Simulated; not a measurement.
Timings for KHF: PBE, CCSD(T) and more

KHF (SMILES F.[K+]) has 3 atoms, and is taken here with a charge of +1 and with spin multiplicity 1. A run at the CCSD(T)/def2-TZVPPD level (93 basis functions) took 1.2 s, on 2 threads of an Arm Neoverse V1.

Neighbour distances: F–H 0.93 Å. No bond of normal length joins K and HF, which come within 5.15 Å. Single points, computed with an electronic-structure code. Settings: def2-TZVPPD (93 functions). Each run used 2 threads of an Arm Neoverse V1.

Method     Energy (hartree)  Correlation energy (hartree)  HOMO–LUMO gap (eV)  Wall time  Notes
PBE-D4     −699.93077        –                             –                   0.60 s
r²SCAN-D4  −700.16957        –                             –                   1.4 s
B3LYP-D4   −700.26208        –                             –                   0.90 s
PBE0-D4    −699.98096        –                             9.22                0.70 s
ωB97M-V    −700.19401        –                             –                   3.2 s
CCSD(T)    −699.52433        −0.44590                      –                   1.2 s      6 frozen orbitals

With matching settings and hardware, ωB97M-V took about 2.3 times as long as r²SCAN-D4, and CCSD(T) about 0.89 times. A ratio under one can come from fewer iterations or a quieter host. No ratio to r²SCAN-D4 is drawn for B3LYP-D4 or PBE0-D4, because of a very short run.

The CCSD(T) run was launched with:
    dft run in.yaml --threads 2 --pin off --events-out ev --progress --plain --max-ram 5222MiB

Each time is the wall time of a single run on a shared host, where other jobs can slow it. The program was a development build of December 2026, and later builds may differ in speed. Unless noted, its times include a search for a lower state from other starts. Results belong to these settings; their convergence is not shown here.
